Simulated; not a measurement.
# How long does PBE0 take for Ge2H5F?

Ge2H5F has 8 atoms, and is taken here as neutral and with spin multiplicity 1. A geometry optimisation at the PBE0/def2-SVP level (103 basis functions) took 48 s, on 2 threads of an Arm Neoverse V2.

Neighbour distances at the start: Ge–Ge 2.49 Å, Ge–H 1.54 to 1.59 Å, F–H 0.93 Å. No bond of normal length joins Ge2H4 and HF, which come within 2.75 Å. Geometry optimisation, computed with an electronic-structure code. Settings: def2-SVP (103 functions). PBE0 took 48 s on 2 threads of an Arm Neoverse V2. Result: energy −4255.58542 hartree, dipole 3.00 D.

Neighbour distances at the start: Ge–Ge 2.50 Å, Ge–H 1.56 to 1.61 Å, F–H 0.93 Å. No bond of normal length joins Ge2H4 and HF, which come within 2.75 Å. Geometry optimisation, computed with an electronic-structure code. Settings: def2-SVP (103 functions). PBE-D4 took 20 s on 2 threads of an Arm Neoverse V2. Result: energy −4255.47771 hartree, dipole 2.96 D.

The PBE0 run was launched with `dft run input.yaml --threads 2 --pin off --max-ram 3072MiB --backend cpu --events-out ev --progress --plain --runs-dir out`.

Times are wall-clock times, each measured once on a host shared with other jobs, which makes it rough. The program was a development build of December 2026, and later builds may differ in speed. Unless noted, its times include a search for a lower state from other starts. Results belong to these settings; their convergence is not shown here.
